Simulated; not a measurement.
# The cost of calculations on Na3Li

Na3Li has 4 atoms, and is taken here as neutral and with spin multiplicity 1. A run at the CCSD(T)/def2-TZVPPD level (127 basis functions) needed 9.5 s, on 4 threads of an Intel Xeon at 2.6 GHz, building on an earlier run. Every run below took under ten seconds.

Neighbour distances: Na–Na 3.60 Å, Na–Li 3.23 to 3.33 Å. Single points, computed with an electronic-structure code. Hardware for each run: 4 threads of an Intel Xeon at 2.6 GHz.

| Method | Basis | Energy (hartree) | Correlation energy (hartree) | HOMO–LUMO gap (eV) | Wall time | Notes |
| --- | --- | --- | --- | --- | --- | --- |
| PBE | def2-TZVPD (122 functions) | −494.01952 | – | 0.48 | 0.95 s | no search from other starts; started from an earlier run |
| r²SCAN | def2-TZVPD (122 functions) | −494.27885 | – | 0.66 | 1.9 s | no search from other starts; started from an earlier run |
| PBE0 | def2-TZVPD (122 functions) | −494.06364 | – | 1.36 | 1.2 s |  |
| CCSD(T) | def2-TZVPPD (127 functions) | −493.61327 | −0.61733 | – | 9.5 s | 3 frozen orbitals; no search from other starts; started from an earlier run |

No ratio to PBE/def2-TZVPD is drawn for r²SCAN/def2-TZVPD, PBE0/def2-TZVPD or CCSD(T)/def2-TZVPPD, because of different settings or a start from an earlier run.

The CCSD(T)/def2-TZVPPD run was launched with `dft run in.yaml --threads 4 --pin off --events-out ev --progress --plain --max-ram 3916MiB`.

Each time is the wall time of a single run on a host shared with other jobs, which makes it rough. The times of the program are those of a development build of December 2026. Unless noted, its times include a search for a lower state from other starts. Results belong to these settings; their convergence is not shown here.
